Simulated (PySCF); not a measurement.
# The cost of calculations on C4H8F4Si

C4H8F4Si (SMILES FC(C[SiH3])CC(F)(F)F) has 17 atoms, and is taken here as neutral and with spin multiplicity 1. An NMR calculation at the PBE0/pcSseg-1 level (200 basis functions) took 25 s in PySCF, on 1 thread of an Arm Neoverse V2. Every run below took under a minute.

Neighbour distances include: Si–C 1.91 Å, C–F 1.33 to 1.38 Å, C–C 1.52 to 1.53 Å, Si–H 1.46 Å. NMR calculations with field gradients, run with PySCF 2.14.0 (with in-house routines). Settings: pcSseg-1 (200 functions); density fitting. Hardware for each run: 1 thread of an Arm Neoverse V2.

| Method | Mean C shielding (ppm) | Mean H shielding (ppm) | HOMO–LUMO gap (eV) | Wall time |
| --- | --- | --- | --- | --- |
| LDA | 104.1 | 28.17 | 7.40 | 35 s |
| PBE0 | 113.5 | 28.78 | 9.72 | 25 s |

No ratio is drawn from the two times, since the runs differ in settings.

Each time is the wall time of a single run on a host shared with other jobs, which makes it rough. The results hold for the settings shown, and need not be converged.
